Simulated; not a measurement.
# What HF and r²SCAN cost for SnSiOF2

SnSiOF2 has 5 atoms, and is taken here as neutral and with spin multiplicity 1. A run at the r²SCAN-D4/def2-SVP level (86 basis functions) finished in 3.0 s, on 1 thread of an Arm Neoverse V2. Every run below took under ten seconds.

Neighbour distances: Sn–F 2.09 Å, Sn–O 2.08 Å, Si–F 1.64 Å, Si–O 1.60 Å. Single points, run with an electronic-structure code. Each one ran with 1 thread of an Arm Neoverse V2.

| Method | Basis | Energy (hartree) | HOMO–LUMO gap (eV) | Wall time | Notes |
| --- | --- | --- | --- | --- | --- |
| r²SCAN-D4 | def2-SVP (86 functions) | −778.45125 | 2.17 | 3.0 s | no search from other starts; core potential |
| HF | STO-3G (51 functions) | −6518.80361 | – | 0.76 s |  |

No cost ratio is given, since the runs differ in settings.

The r²SCAN-D4/def2-SVP run was launched with `dft run input.yaml --threads 1 --pin off --max-ram 2610MiB --events-out events.jsonl --progress --plain --runs-dir runs`.

Times are wall-clock times, each measured once on a shared host, where other jobs can slow it. The times of the program are those of a development build of December 2026. Unless noted, its times include a search for a lower state from other starts. Results belong to these settings; their convergence is not shown here.
